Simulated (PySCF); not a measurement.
# C6H6NS at 2 levels of theory: results, times and hardware

C6H6NS (SMILES [H]N=Cc1ccc[s+]c1) has 14 atoms, and is taken here with a charge of +1 and with spin multiplicity 1. An NMR calculation at the PBE0/pcSseg-1 level (173 basis functions) finished in 23 s in PySCF, on 1 thread of an Arm Neoverse V1. Every run below took under a minute.

Neighbour distances include: C–S 1.69 Å, C–N 1.25 Å, C–C 1.38 to 1.48 Å, N–H 1.02 Å. NMR calculations with field gradients and a triplet excitation, computed with PySCF 2.14.0 (with in-house routines). Settings: density fitting. Hardware for each run: 1 thread of an Arm Neoverse V1.

| Method | Basis | Mean C shielding (ppm) | Mean H shielding (ppm) | HOMO–LUMO gap (eV) | Wall time |
| --- | --- | --- | --- | --- | --- |
| PW91 | def2-SVPD (215 functions) | 43.1 | 21.34 | 1.87 | 52 s |
| PBE0 | pcSseg-1 (173 functions) | 27.8 | 21.20 | 4.17 | 23 s |

No cost ratio is given, since the runs differ in settings.

Each time is the wall time of a single run on a host shared with other jobs, which makes it rough. Results belong to these settings; their convergence is not shown here.
